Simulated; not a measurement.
# MgBH2: results and run times by method

MgBH2 has 4 atoms, and is taken here as neutral and with spin multiplicity 4, which need not be its ground state. A run at the CCSD(T)/def2-QZVPP level (180 basis functions) took 12 s, on 4 threads of an Arm Neoverse V2. Every run below took under a minute.

Neighbour distances: Mg–B 2.23 Å, Mg–H 1.95 Å, B–H 1.18 to 1.23 Å. The geometry need not be a minimum. Single points, run with an electronic-structure code.

| Method | Basis | Energy (hartree) | Correlation energy (hartree) | Wall time | Hardware | Notes |
| --- | --- | --- | --- | --- | --- | --- |
| PBE | 6-31G (26 functions) | −225.77823 | – | 0.75 s | 1 thread, Arm Neoverse V1 | unrestricted |
| r²SCAN | 6-31G (26 functions) | −225.91157 | – | 1.8 s | 1 thread, Arm Neoverse V1 | unrestricted |
| HF | 6-31G (26 functions) | −225.30815 | – | 0.18 s | 1 thread, Arm Neoverse V1 | unrestricted |
| B3LYP | 6-31G (26 functions) | −225.97252 | – | 1.1 s | 1 thread, Arm Neoverse V1 | unrestricted |
| PBE0 | 6-31G (26 functions) | −225.80670 | – | 1.1 s | 1 thread, Arm Neoverse V1 | unrestricted |
| ωB97M-V | 6-31G (26 functions) | −225.90046 | – | 6.0 s | 1 thread, Arm Neoverse V1 | unrestricted |
| PBE-QIDH | 6-31G (26 functions) | −225.68334 | – | 0.99 s | 1 thread, Arm Neoverse V1 | 6 frozen orbitals; unrestricted |
| RPA@PBE | 6-31G (26 functions) | −225.43038 | −0.13297 | 1.5 s | 1 thread, Arm Neoverse V1 | 6 frozen orbitals; unrestricted |
| SC-NEVPT2(5,5) | 6-31G (26 functions) | −225.36075 | – | 0.27 s | 1 thread, Arm Neoverse V1 | frozen core; restricted open-shell |
| CCSD(T) | 6-31G (26 functions) | −225.37842 | −0.07028 | 0.54 s | 1 thread, Arm Neoverse V1 | 6 frozen orbitals; unrestricted |
| CCSD(T) | def2-QZVPP (180 functions) | −225.50110 | −0.13632 | 12 s | 4 threads, Arm Neoverse V2 | 6 frozen orbitals; unrestricted |
| CCSDT | 6-31G (26 functions) | −225.37889 | −0.07296 | 3.6 s | 1 thread, Arm Neoverse V1 | 6 frozen orbitals; restricted open-shell; also forces |
| CCSDT(Q) | 6-31G (26 functions) | −225.37898 | −0.07083 | 2.2 s | 1 thread, Arm Neoverse V1 | 6 frozen orbitals; unrestricted |
| CCSDTQ | 6-31G (26 functions) | −225.37895 | −0.07302 | 15 s | 1 thread, Arm Neoverse V1 | 6 frozen orbitals; restricted open-shell |
| full CI | 6-31G (26 functions) | −225.37895 | – | 14 s | 1 thread, Arm Neoverse V1 | 6 frozen orbitals; restricted open-shell |

No ratio to PBE/6-31G is drawn for the higher levels, because of different hardware or settings or searches for a lower state. CCSDT(Q)/6-31G lies 0.56 millihartree below CCSD(T)/6-31G.

Another geometry was used too. No bond of normal length joins B, Mg, H and H, which come within 2.79 Å. The geometry need not be a minimum. Single points, computed with an electronic-structure code. Settings: unrestricted. Each run used 1 thread of an Arm Neoverse V1.

| Method | Basis | Energy (hartree) | Correlation energy (hartree) | Wall time | Notes |
| --- | --- | --- | --- | --- | --- |
| PBE | 6-31G (26 functions) | −225.52816 | – | 3.0 s |  |
| MP2 | def2-SVP (42 functions) | −225.09587 | −0.06278 | 0.93 s | 2 frozen orbitals; density fitting |

No ratio is drawn from the two times, since the runs differ in settings.

The CCSD(T)/def2-QZVPP run was launched with `dft run in.yaml --threads 4 --pin off --events-out ev --progress --plain --max-ram 9574MiB`.

Each time is the wall time of a single run on a shared host, where other jobs can slow it. The times of the program are those of a development build of December 2026. Unless noted, its times include a search for a lower state from other starts. Results belong to these settings; their convergence is not shown here.
